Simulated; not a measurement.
# Timings for TaS2: PBE, HSE06 and more

The system is a crystal of composition TaS2. A run at the HSE06 level (3 atoms, 6×6×6 k mesh) finished in 3.5 min, on 4 threads of an Arm Neoverse V1. Every run below took under ten minutes.

Starting cell: 3 atoms, space group Fmm2, edges of 11.603, 3.282 and 11.370 Å, angles of 85.8°, 16.4° and 77.8°, 35.06 Å³ per atom. Relaxations of cell and atoms, run with an electronic-structure code. Settings: an 8×8×8 k mesh; no spin polarisation.
- PBE-D3(BJ) (plane waves to 420 eV with PAW): 3.6 min on 1 thread of an Intel Xeon Platinum 8488C (Sapphire Rapids); relaxed volume 18.93 Å³/atom, no gap
- PBEsol (plane waves to 420 eV with PAW): 1.7 min on 1 thread of an Intel Xeon Platinum 8488C (Sapphire Rapids); relaxed volume 32.52 Å³/atom, no gap
- r²SCAN (plane waves to 500 eV with PAW): 5.4 min on 1 thread of an Intel Xeon Platinum 8259CL (Cascade Lake); relaxed volume 33.20 Å³/atom, no gap

No ratio to PBE-D3(BJ) is drawn for r²SCAN, since the runs differ in hardware and settings.

Another cell: 3 atoms, space group Fmm2, edges of 11.243, 3.344 and 10.992 Å, angles of 85.6°, 17.2° and 77.1°, 35.06 Å³ per atom. Single points with forces, stress, populations and fields on a grid, computed with an electronic-structure code. Settings: plane waves to 420 eV with PAW; a 6×6×6 k mesh; spin-polarised. Hardware for each run: 4 threads of an Arm Neoverse V1.
- PBE (started from an earlier run): 9.2 s; no gap, pressure 0.0 GPa, largest force 0.016 eV/Å, net moment 0.50 μB
- HSE06 (also DOS): 3.5 min; no gap, pressure −1.5 GPa, largest force 0.341 eV/Å, net moment 0.50 μB

No cost ratio is given, since the runs differ in settings.

The HSE06 run was launched with `dft run input.yaml --threads 4 --pin off --max-ram 8192MiB --backend cpu --events-out ev --progress --plain --runs-dir out`.

Each time is the wall time of a single run on a host shared with other jobs, which makes it rough. The program was a development build of December 2026, and later builds may differ in speed. With spin, its times can include a search for a lower state. The results hold for the settings shown, and need not be converged.
